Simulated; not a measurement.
How long does CCSD(T) take for MgSiH5O?

MgSiH5O (SMILES [MgH][OH+][SiH3]) has 8 atoms, and is taken here with a charge of +1 and with spin multiplicity 1. A run at the CCSD(T)/def2-TZVPP level (175 basis functions) took 32 s, on 2 threads of an Arm Neoverse V2. Every run below took under a minute.

Neighbour distances include: Si–O 1.75 Å, Mg–O 1.98 Å, Si–H 1.47 to 1.48 Å, Mg–H 1.66 Å. Single points, run with an electronic-structure code. Settings: def2-TZVPP (175 functions). Hardware for each run: 2 threads of an Arm Neoverse V2.

Method     Energy (hartree)  Correlation energy (hartree)  HOMO–LUMO gap (eV)  Wall time  Notes
PBE-D4     −567.27116        –                             –                   1.4 s
r²SCAN-D4  −567.54356        –                             –                   3.0 s
B3LYP-D4   −567.69456        –                             –                   2.0 s
PBE0-D4    −567.32445        –                             6.22                1.8 s
ωB97M-V    −567.56944        –                             –                   7.0 s
CCSD(T)    −566.80581        −0.61749                      –                   32 s       7 frozen orbitals

At the same numerical settings on the same kind of machine, r²SCAN-D4 took about 2.0 times as long as PBE-D4, ωB97M-V about 4.8 times and CCSD(T) about 22 times.

The CCSD(T) run was launched with:
    dft run in.yaml --threads 2 --pin off --events-out ev --progress --plain --max-ram 4352MiB

Times are wall-clock times, each measured once on a shared host, where other jobs can slow it. The program was a development build of December 2026, and later builds may differ in speed. Unless noted, its times include a search for a lower state from other starts. Results belong to these settings; their convergence is not shown here.
